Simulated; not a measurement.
# The cost of calculations on Tl5H5

Tl5H5 has 10 atoms, and is taken here with a charge of −1 and with spin multiplicity 2. A run at the RPA@PBE/def2-SVPD level (200 basis functions) finished in 23 s, on 4 threads of an Arm Neoverse V2, building on an earlier run. Every run below took under a minute.

Neighbour distances: Tl–Tl 3.43 to 3.59 Å, Tl–H 2.14 Å. No bond of normal length joins Tl5H4 and H, which come within 2.20 Å. Single points, run with an electronic-structure code. Settings: unrestricted; no search from other starts; core potential; started from an earlier run. Hardware for each run: 4 threads of an Arm Neoverse V2.
- PBE-D4 (def2-SVP, 155 functions; also forces): 5.5 s; energy −865.85356 hartree
- r²SCAN-D4 (def2-SVP, 155 functions): 13 s; energy −866.07376 hartree
- PBE0-D4 (def2-SVP, 155 functions): 8.5 s; energy −865.66613 hartree
- ωB97M-V (def2-SVP, 155 functions): 28 s; energy −865.22543 hartree
- MP2 (def2-SVPD, 200 functions; 20 frozen orbitals): 9.5 s; energy −860.99081 hartree, correlation energy −0.53576 hartree
- RPA@PBE (def2-SVPD, 200 functions; 20 frozen orbitals): 23 s; energy −861.31796 hartree, correlation energy −0.95618 hartree

No ratio to PBE-D4/def2-SVP is drawn for the higher levels, since the runs differ in settings. The highest filled level lies above zero in at least one run, where the extra charge is then held only by the finite basis.

The RPA@PBE/def2-SVPD run was launched with `dft run in.yaml --threads 4 --pin off --events-out ev --progress --plain --max-ram 4787MiB`.

Times are wall-clock times, each measured once on a shared host, where other jobs can slow it. The program was a development build of December 2026, and later builds may differ in speed. Results belong to these settings; their convergence is not shown here.
